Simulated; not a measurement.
# TiHOIClF at 11 levels of theory: results, times and hardware

TiHOIClF (SMILES [OH][Ti]([F])([Cl])[I]) has 6 atoms, and is taken here as neutral and with spin multiplicity 1. A run at the CCSD(T)/def2-TZVPP level (232 basis functions) needed 6.2 min, on 4 threads of an Arm Neoverse V1. Every run below took under ten minutes.

Neighbour distances include: Ti–I 2.56 Å, Ti–Cl 2.18 Å, Ti–F 1.74 Å, Ti–O 1.75 Å. Single points, computed with an electronic-structure code. Settings: core potential. Each run used 4 threads of an Arm Neoverse V1.

| Method | Basis | Energy (hartree) | Correlation energy (hartree) | HOMO–LUMO gap (eV) | Dipole (D) | Wall time | Notes |
| --- | --- | --- | --- | --- | --- | --- | --- |
| BLYP-D4 | def2-TZVPP (232 functions) | −1783.39676 | – | 2.82 | – | 3.1 s |  |
| revPBE-D4 | def2-TZVPP (232 functions) | −1783.23569 | – | 2.89 | – | 3.0 s |  |
| B97M-V | def2-TZVPP (232 functions) | −1783.00651 | – | 3.20 | – | 12 s |  |
| r²SCAN-D4 | def2-TZVPP (232 functions) | −1783.40711 | – | 3.19 | 2.38 | 7.5 s | also forces |
| HSE06-D4 | def2-TZVPP (232 functions) | −1782.87055 | – | 4.04 | – | 5.5 s |  |
| LC-ωPBE | def2-TZVPP (232 functions) | −1783.02256 | – | 9.36 | – | 3.6 s |  |
| PBE0-D4 | def2-TZVPP (232 functions) | −1782.89514 | – | 4.81 | – | 4.8 s |  |
| PBE-QIDH | def2-TZVPP (232 functions) | −1782.51741 | – | – | – | 9.0 s | 16 frozen orbitals |
| MP2 | def2-QZVPP (389 functions) | −1781.71113 | −1.88448 | – | – | 18 s | 16 frozen orbitals |
| RPA@PBE | def2-TZVPP (232 functions) | −1781.99366 | −2.32607 | – | – | 8.0 s | 16 frozen orbitals |
| CCSD(T) | def2-TZVPP (232 functions) | −1781.44591 | −1.65642 | – | – | 6.2 min | 16 frozen orbitals |

With matching settings and hardware, PBE-QIDH/def2-TZVPP took about 2.9 times as long as BLYP-D4/def2-TZVPP, RPA@PBE/def2-TZVPP about 2.6 times and CCSD(T)/def2-TZVPP about 120 times. No ratio to BLYP-D4/def2-TZVPP is drawn for r²SCAN-D4/def2-TZVPP or MP2/def2-QZVPP, since the runs differ in settings.

The CCSD(T)/def2-TZVPP run was launched with `dft run in.yaml --threads 4 --pin off --events-out ev --progress --plain --max-ram 10444MiB`.

Times are wall-clock times, each measured once on a host shared with other jobs, which makes it rough. The program was a development build of December 2026, and later builds may differ in speed. Unless noted, its times include a search for a lower state from other starts. The results hold for the settings shown, and need not be converged.
